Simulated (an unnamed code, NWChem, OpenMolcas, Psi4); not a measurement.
# What PBE and CCSD(T) cost for C2H2F4

C2H2F4 (SMILES FCC(F)(F)F) has 8 atoms, and is taken here as neutral and with spin multiplicity 3, which need not be its ground state. A run at the CCSD(T)/cc-pVDZ level (94 basis functions) needed 8.2 min in the unnamed code, on 1 thread of an Arm Neoverse V1.

Neighbour distances: C–F 1.33 to 1.36 Å, C–C 1.51 Å, C–H 1.09 Å. Single points, run with the unnamed code. Settings: cc-pVDZ (94 functions); unrestricted. Each one ran with 1 thread of an Arm Neoverse V1.

| Method | Energy (hartree) | Correlation energy (hartree) | Wall time | Notes |
| --- | --- | --- | --- | --- |
| BLYP | −476.40533 | – | 27 s |  |
| PBE | −476.01053 | – | 26 s |  |
| r²SCAN | −476.26584 | – | 62 s |  |
| HF | −474.29916 | – | 20 s |  |
| B3LYP | −476.45420 | – | 35 s |  |
| PBE0 | −475.99568 | – | 37 s |  |
| ωB97M-V | −476.32409 | – | 5.8 min |  |
| B2PLYP | −476.07286 | – | 45 s | 6 frozen orbitals |
| MP2 | −475.28264 | −0.98348 | 26 s | 6 frozen orbitals |
| RPA@PBE0 | −475.64981 | −1.41886 | 43 s | 6 frozen orbitals |
| CCSD(T) | −475.34723 | −1.04807 | 8.2 min | 6 frozen orbitals |

No ratio to PBE is drawn for the higher levels, because of different settings or searches for a lower state. MP2 gives 94 % of the correlation energy of CCSD(T).

The geometry is the same as above. Single points, run with Psi4 1.11. Settings: cc-pVDZ (94 functions); unrestricted.

| Method | Energy (hartree) | Dipole (D) | Hardware | Notes |
| --- | --- | --- | --- | --- |
| SVWN5 | −473.25493 | 0.93 | 1 thread, Intel Xeon Platinum 8488C (Sapphire Rapids) | also forces |
| r²SCAN | −476.26585 | 1.05 | 1 thread, Intel Xeon Platinum 8488C (Sapphire Rapids) | also forces |
| ωB97X | −476.34200 | 1.23 | 1 thread, Intel Xeon Platinum 8488C (Sapphire Rapids) | also forces |
| B2PLYP | −476.07294 | – | 1 thread, Intel Xeon at 2.5 GHz (Skylake/Cascade Lake) | 6 frozen orbitals; density fitting for correlation |

The geometry is the same as above. Single points, run with OpenMolcas 26.06. Settings: cc-pVDZ (94 functions); unrestricted. Each one ran with 1 thread of an Intel Xeon 6975P-C (Granite Rapids).

| Method | Energy (hartree) | Dipole (D) |
| --- | --- | --- |
| PBE | −476.01053 | 0.85 |
| r²SCAN | −476.26584 | 1.05 |
| HF | −474.29399 | 2.82 |
| B3LYP | −476.45420 | 1.00 |

The geometry is the same as above. Single points, computed with NWChem 7.3.0. Settings: cc-pVDZ (94 functions); unrestricted.

| Method | Energy (hartree) | Dipole (D) | Hardware | Notes |
| --- | --- | --- | --- | --- |
| PBE | −476.01053 | 0.85 | 1 thread, Intel Xeon Platinum 8488C (Sapphire Rapids) |  |
| TPSS | −476.51767 | – | 1 thread, Intel Xeon Platinum 8488C (Sapphire Rapids) |  |
| ωB97X | −476.34197 | 1.23 | 1 thread, AMD EPYC 9R45 (Zen 5) |  |
| B2PLYP | −476.07286 | – | 1 thread, AMD EPYC 9R45 (Zen 5) | 6 frozen orbitals |

The CCSD(T) run was launched with `dft run run.yaml --threads 1 --pin off --max-ram 3480MiB --events-out events.jsonl --progress --plain --runs-dir runs`.

Times are wall-clock times, each measured once on a host shared with other jobs, which makes it rough. The unnamed code was a development build of December 2026, and later builds may differ in speed. Unless noted, its times include a search for a lower state from other starts. Results belong to these settings; their convergence is not shown here.
